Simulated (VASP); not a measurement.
# Timings for TcPd3: LDA and r²SCAN

The system is a crystal of composition TcPd3. A relaxation of cell and atoms at the r²SCAN level (4 atoms, 5×5×5 k mesh) needed 2.6 min in VASP, with 1 MPI rank on an AMD EPYC (Zen 5).

Starting cell: 4 atoms, space group Pm-3m, edges of 3.880 Å, angles of 90°, 14.60 Å³ per atom. Relaxation of cell and atoms, computed with VASP 6.6.1. Settings: plane waves to 550 eV with PAW (Pd, Tc_pv); a 5×5×5 k mesh; no spin polarisation. r²SCAN took 2.6 min with 1 MPI rank on an AMD EPYC (Zen 5). Result: relaxed volume 14.64 Å³/atom, no gap.

The time of r²SCAN includes a first relaxation with PBE, which took 33 s.

Another cell: 4 atoms, space group Pm-3m, edges of 3.826 Å, angles of 90°, 14.00 Å³ per atom. Single point, computed with VASP 6.6.1. Settings: plane waves to 500 eV with PAW (Pd, Tc_pv); a 5×5×5 k mesh; no spin polarisation. LDA took 18 s with 1 MPI rank on an Intel Xeon Platinum 8481C (Sapphire Rapids). Result: no gap, pressure 0.2 GPa.

Each step of the r²SCAN run was launched with `mpirun -np 1 vasp_std > vasp.out`.

Each time is the wall time of a single run on a shared host, where other jobs can slow it. Results belong to these settings; their convergence is not shown here.
